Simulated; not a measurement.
Ga2H3OCl: results and run times by method

Ga2H3OCl has 7 atoms, and is taken here as neutral and with spin multiplicity 1. A run at the CCSD(T)/def2-SVP level (111 basis functions) finished in 6.3 s, on 2 threads of an Intel Xeon 6975P-C (Granite Rapids). Every run below took under ten seconds.

Neighbour distances include: Ga–Ga 2.93 Å, Ga–Cl 2.19 Å, Ga–O 1.96 to 2.00 Å, Ga–H 1.55 to 1.65 Å. Single points, computed with an electronic-structure code. Hardware for each run: 2 threads of an Intel Xeon 6975P-C (Granite Rapids).

Method   Basis                       Energy (hartree)  Correlation energy (hartree)  HOMO–LUMO gap (eV)  Dipole (D)  Wall time  Notes
PBE0     def2-TZVPD (221 functions)  −4386.35351       –                             5.63                3.79        6.3 s      also forces
MP2      def2-TZVPP (211 functions)  −4383.64574       −0.87814                      –                   –           3.6 s      24 frozen orbitals
CCSD(T)  def2-SVP (111 functions)    −4382.79153       −0.77412                      –                   –           6.3 s      24 frozen orbitals

No ratio to PBE0/def2-TZVPD is drawn for MP2/def2-TZVPP or CCSD(T)/def2-SVP, since the runs differ in settings.

The CCSD(T)/def2-SVP run was launched with:
    dft run input.yaml --threads 2 --pin off --max-ram 4350MiB --events-out events.jsonl --progress --plain --runs-dir runs

Each time is the wall time of a single run on a host shared with other jobs, which makes it rough. The program was a development build of December 2026, and later builds may differ in speed. Unless noted, its times include a search for a lower state from other starts. Results belong to these settings; their convergence is not shown here.
